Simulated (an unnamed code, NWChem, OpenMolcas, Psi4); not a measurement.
How long does CCSD(T) take for C2HClFIn?

C2HClFIn (SMILES C#[C][In]([F])[Cl]) has 6 atoms, and is taken here as neutral and with spin multiplicity 1. A run at the CCSD(T)/def2-SVP level (91 basis functions) finished in 36 s in the unnamed code, on 1 thread of an Arm Neoverse V2.

Neighbour distances include: In–Cl 2.29 Å, In–F 1.93 Å, In–C 2.05 Å, C–C 1.21 Å. Single points, computed with the unnamed code. Settings: def2-SVP (91 functions); core potential. Hardware for each run: 1 thread of an Arm Neoverse V2.

Method     Energy (hartree)  Correlation energy (hartree)  HOMO–LUMO gap (eV)  Wall time  Notes
PBE        −826.32014        –                             4.92                7.2 s
revPBE     −826.61259        –                             4.96                7.2 s
r²SCAN     −826.65566        –                             5.46                17 s
HF         −824.19386        –                             12.60               3.3 s
CAM-B3LYP  −826.62541        –                             9.26                9.6 s
PBE0       −826.36089        –                             7.02                9.6 s
ωB97M-V    −826.58259        –                             11.03               86 s
B2PLYP     −826.13300        –                             –                   14 s       12 frozen orbitals
MP2        −824.83652        −0.64266                      –                   3.9 s      12 frozen orbitals
RPA@PBE    −825.13335        −0.99836                      –                   15 s       12 frozen orbitals
CCSD(T)    −824.88335        −0.68949                      –                   36 s       12 frozen orbitals

With matching settings and hardware, r²SCAN took about 2.3 times as long as PBE, ωB97M-V about 12 times and B2PLYP about 1.9 times. No ratio to PBE is drawn for MP2, RPA@PBE or CCSD(T), because of different settings or searches for a lower state. MP2 gives 93 % of the correlation energy of CCSD(T).

The geometry is the same as above. Single points, computed with Psi4 1.11. Settings: def2-SVP (91 functions); core potential.

Method   Energy (hartree)  Correlation energy (hartree)  HOMO–LUMO gap (eV)  Dipole (D)  Hardware                                               Notes
PBE      −826.32014        –                             4.92                2.93        1 thread, Intel Xeon Platinum 8488C (Sapphire Rapids)  also forces
r²SCAN   −826.65576        –                             5.46                3.15        1 thread, Intel Xeon Platinum 8488C (Sapphire Rapids)
HF       −824.19386        –                             12.60               3.66        1 thread, Intel Xeon 6975P-C (Granite Rapids)
PBE0     −826.36089        –                             7.02                3.20        1 thread, Intel Xeon Platinum 8488C (Sapphire Rapids)
B2PLYP   −826.13302        –                             –                   –           1 thread, Intel Xeon 6975P-C (Granite Rapids)          12 frozen orbitals; density fitting for correlation
MP2      −824.83652        −0.64266                      –                   –           1 thread, Intel Xeon 6975P-C (Granite Rapids)          12 frozen orbitals
MP3      −824.85095        −0.65709                      –                   –           1 thread, Intel Xeon 6975P-C (Granite Rapids)          12 frozen orbitals
CCSD(T)  −824.88335        −0.68949                      –                   –           1 thread, Intel Xeon Platinum 8488C (Sapphire Rapids)  12 frozen orbitals

MP2 gives 93 % of the correlation energy of CCSD(T).

The geometry is the same as above. Single points, run with OpenMolcas 26.06. Settings: def2-SVP (91 functions); core potential. Hardware for each run: 1 thread of an Intel Xeon 6975P-C (Granite Rapids).

Method   Energy (hartree)  Correlation energy (hartree)  HOMO–LUMO gap (eV)  Dipole (D)  Notes
PBE      −826.32014        –                             4.92                2.93        also forces
r²SCAN   −826.65555        –                             5.46                3.15        also forces
HF       −824.19386        –                             12.60               3.66        also forces
B3LYP    −826.78131        –                             6.47                3.10        also forces
B2PLYP   −826.13300        –                             –                   –           12 frozen orbitals
MP2      −824.83652        −0.64266                      –                   –           12 frozen orbitals
CCSD(T)  −824.88335        −0.68949                      –                   –           12 frozen orbitals

MP2 gives 93 % of the correlation energy of CCSD(T).

The geometry is the same as above. Single points, run with NWChem 7.3.0. Settings: def2-SVP (91 functions); core potential.

Method   Energy (hartree)  Correlation energy (hartree)  HOMO–LUMO gap (eV)  Dipole (D)  Hardware                                             Notes
PBE      −826.32014        –                             4.92                2.93        1 thread, Intel Xeon Platinum 8259CL (Cascade Lake)  also forces
r²SCAN   −826.65566        –                             5.46                3.16        1 thread, Intel Xeon Platinum 8259CL (Cascade Lake)  also forces
HF       −824.19386        –                             12.60               3.66        1 thread, Intel Xeon at 2.3 GHz                      also forces
PBE0     −826.36089        –                             –                   3.20        1 thread, AMD EPYC 9R14 (Zen 4)                      also forces
MP2      −824.83652        −0.64266                      –                   –           1 thread, Intel Xeon Platinum 8259CL (Cascade Lake)  12 frozen orbitals; also forces
CCSD(T)  −824.88335        −0.68949                      –                   –           1 thread, Intel Xeon at 2.3 GHz                      12 frozen orbitals

MP2 gives 93 % of the correlation energy of CCSD(T).

The CCSD(T) (unnamed code) run was launched with:
    dft run job.yaml --threads 1 --pin off --max-ram 3480MiB --events-out events.jsonl --progress --plain --runs-dir runs

Times are wall-clock times, each measured once on a host shared with other jobs, which makes it rough. The times of the unnamed code are those of a development build of December 2026. Unless noted, its times include a search for a lower state from other starts. The results hold for the settings shown, and need not be converged.
